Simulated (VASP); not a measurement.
What RPBE and r²SCAN cost for NiN

The system is a crystal of composition NiN. A relaxation of cell and atoms at the r²SCAN+U level (2 atoms, 8×8×8 k mesh) took 1.9 min in VASP, with 1 MPI rank on an Intel Xeon Platinum 8488C (Sapphire Rapids). Every run below took under five minutes.

Starting cell: 2 atoms, space group Fm-3m, edges of 2.844 Å, angles of 60°, 8.13 Å³ per atom. Relaxations of cell and atoms, run with VASP 6.6.1. Further output: populations. Settings: an 8×8×8 k mesh; spin-polarised. Hardware for each run: 1 MPI rank on an Intel Xeon Platinum 8488C (Sapphire Rapids).

Method    Basis                Relaxed volume (Å³/atom)  Gap (eV)  Net moment (μB)  Wall time  Notes
RPBE+U    PAW (N, Ni), 600 eV  9.04                      none      1.00             25 s       U = 5.77 eV on Ni
r²SCAN+U  PAW (N, Ni), 660 eV  8.75                      none      1.00             1.9 min    U = 5.77 eV on Ni

No cost ratio is given, since the runs differ in settings. The time of r²SCAN+U includes a first relaxation with PBE, which took 33 s.

Each step of the r²SCAN+U run was launched with:
    mpirun -np 1 vasp_std > vasp.out

Each time is the wall time of a single run on a shared host, where other jobs can slow it. Results belong to these settings; their convergence is not shown here.
